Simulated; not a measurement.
# CH6OSi at 2 levels of theory: results, times and hardware

CH6OSi has 9 atoms, and is taken here as neutral and with spin multiplicity 1. A geometry optimisation at the B3LYP-D4/6-31G* level (61 basis functions) needed 13 s, on 1 thread of an AMD EPYC 7R43 (Zen 3). Every run below took under a minute.

Neighbour distances at the start include: Si–O 1.68 Å, Si–C 1.91 Å, O–H 0.97 Å, C–H 1.09 to 1.10 Å. No bond of normal length joins CH4OSi and H2, which come within 2.66 Å. Geometry optimisation, computed with an electronic-structure code. Settings: 6-31G* (61 functions). B3LYP-D4 took 13 s on 1 thread of an AMD EPYC 7R43 (Zen 3). Result: energy −406.41220 hartree, dipole 0.48 D.

Neighbour distances at the start include: Si–O 1.68 Å, Si–C 1.92 Å, O–H 0.97 Å, C–H 1.10 to 1.11 Å. No bond of normal length joins CH4OSi and H2, which come within 2.66 Å. Geometry optimisation, run with an electronic-structure code. Settings: def2-SVP (76 functions). r²SCAN-D4 took 16 s on 2 threads of an Intel Xeon 6975P-C (Granite Rapids). Result: energy −406.12141 hartree, dipole 2.46 D.

The B3LYP-D4/6-31G* run was launched with `dft run input.yaml --threads 1 --pin off --max-ram 2048MiB --backend cpu --events-out ev --progress --plain --runs-dir out`.

Times are wall-clock times, each measured once on a shared host, where other jobs can slow it. The program was a development build of December 2026, and later builds may differ in speed. Unless noted, its times include a search for a lower state from other starts. Results belong to these settings; their convergence is not shown here.
